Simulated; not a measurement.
# How long does CCSD(T) take for C2H4F2Ge?

C2H4F2Ge (SMILES FC=[CH][GeH2][F]) has 9 atoms, and is taken here as neutral and with spin multiplicity 1. A run at the CCSD(T)/def2-TZVPP level (228 basis functions) took 3.0 min, on 4 threads of an Arm Neoverse V1. Every run below took under five minutes.

Neighbour distances include: Ge–F 1.74 Å, Ge–C 1.93 Å, C–F 1.34 Å, C–C 1.32 Å. Single points, computed with an electronic-structure code. Each run used 4 threads of an Arm Neoverse V1.

| Method | Basis | Energy (hartree) | Correlation energy (hartree) | HOMO–LUMO gap (eV) | Dipole (D) | Wall time | Notes |
| --- | --- | --- | --- | --- | --- | --- | --- |
| PBE-D4 | def2-TZVPP (228 functions) | −2354.82832 | – | 5.33 | 1.96 | 2.4 s | also forces |
| r²SCAN-D4 | def2-TZVPP (228 functions) | −2355.29649 | – | 5.77 | 2.02 | 4.7 s | also forces |
| B3LYP-D4 | def2-TZVPP (228 functions) | −2355.49390 | – | 7.08 | 2.02 | 4.5 s | also forces |
| PBE0-D4 | def2-TZVPP (228 functions) | −2354.88817 | – | 7.55 | – | 3.3 s |  |
| ωB97X-V | def2-TZVPP (228 functions) | −2355.15328 | – | 12.14 | – | 7.5 s |  |
| B2PLYP | def2-TZVPP (228 functions) | −2354.88985 | – | – | – | 5.5 s | 13 frozen orbitals |
| MP2 | def2-QZVPP (437 functions) | −2353.89528 | −1.40205 | – | – | 25 s | 13 frozen orbitals |
| CCSD(T) | def2-TZVPP (228 functions) | −2353.56784 | −1.12931 | – | – | 3.0 min | 13 frozen orbitals |

With matching settings and hardware, r²SCAN-D4/def2-TZVPP took about 2.0 times as long as PBE-D4/def2-TZVPP, and B3LYP-D4/def2-TZVPP about 1.9 times. No ratio to PBE-D4/def2-TZVPP is drawn for the other higher levels, since the runs differ in settings.

Neighbour distances at the start include: Ge–F 1.77 Å, Ge–C 1.94 Å, C–F 1.34 Å, C–C 1.34 Å. Geometry optimisations, computed with an electronic-structure code.

| Method | Basis | Energy (hartree) | Dipole (D) | Wall time | Hardware |
| --- | --- | --- | --- | --- | --- |
| PBE-D4 | def2-SVP (108 functions) | −2354.22881 | 2.73 | 41 s | 1 thread, Arm Neoverse V2 |
| r²SCAN-D4 | def2-SVP (108 functions) | −2354.69498 | 2.81 | 1.7 min | 1 thread, Arm Neoverse V2 |
| PBE0-D4 | def2-TZVP (196 functions) | −2354.88693 | 2.05 | 3.6 min | 4 threads, Arm Neoverse V1 |

No ratio to PBE-D4/def2-SVP is drawn for r²SCAN-D4/def2-SVP or PBE0-D4/def2-TZVP, because of different hardware or settings or possibly different numbers of steps.

The CCSD(T)/def2-TZVPP run was launched with `dft run in.yaml --threads 4 --pin off --events-out ev --progress --plain --max-ram 10444MiB`.

Each time is the wall time of a single run on a shared host, where other jobs can slow it. The program was a development build of December 2026, and later builds may differ in speed. Unless noted, its times include a search for a lower state from other starts. Results belong to these settings; their convergence is not shown here.
